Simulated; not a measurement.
# Timings for FeZn15Si16P32: PBEsol and HSE06

The system is a supercell of composition FeZn15Si16P32 with a charge of −1 per cell. A run at the HSE06 level (64 atoms, 1×1×1 shifted k mesh) finished in 68 s, on one NVIDIA GB200 GPU and 8 threads of an Arm Neoverse V2. Every run below took under five minutes.

Cell: 64 atoms, edges of 10.705, 10.705 and 10.445 Å, angles of 90°, 18.70 Å³ per atom. Single point with forces, populations and analysis of states, computed with an electronic-structure code. Settings: plane waves to 420 eV with PAW; a 1×1×1 shifted k mesh; spin-polarised; symmetry off; total moment held. HSE06 took 68 s on one NVIDIA GB200 GPU and 8 threads of an Arm Neoverse V2. Result: largest force 1.604 eV/Å.

At one k point in this cell, the results of HSE06 may be off. The forces show that the atoms are well away from equilibrium.

Starting cell: 64 atoms, edges of 10.705, 10.705 and 10.445 Å, angles of 90°, 18.70 Å³ per atom. Its atoms' positions may differ from those above. Relaxation of the atoms, run with an electronic-structure code. Further output: populations. Settings: plane waves to 420 eV with PAW; a 1×1×1 shifted k mesh; spin-polarised; symmetry off. PBEsol took 11 s on one NVIDIA GB300 GPU and 8 threads of an Arm Neoverse V2. Result: gap 0.69 eV, net moment 3.00 μB.

The HSE06 run was launched with `dft run in.yaml --threads 8 --pin off --max-ram 118750MiB --runs-dir r --events-out ev --progress --plain --backend cuda --devices 0, --max-vram 170GiB`.

Each time is the wall time of a single run on a host shared with other jobs, which makes it rough. Other jobs may have used the GPU too. The program was a development build of December 2026, and later builds may differ in speed. With spin, its times can include a search for a lower state. Gaps lie between the cell's highest filled and lowest empty level on the k mesh. The results hold for the settings shown, and need not be converged.
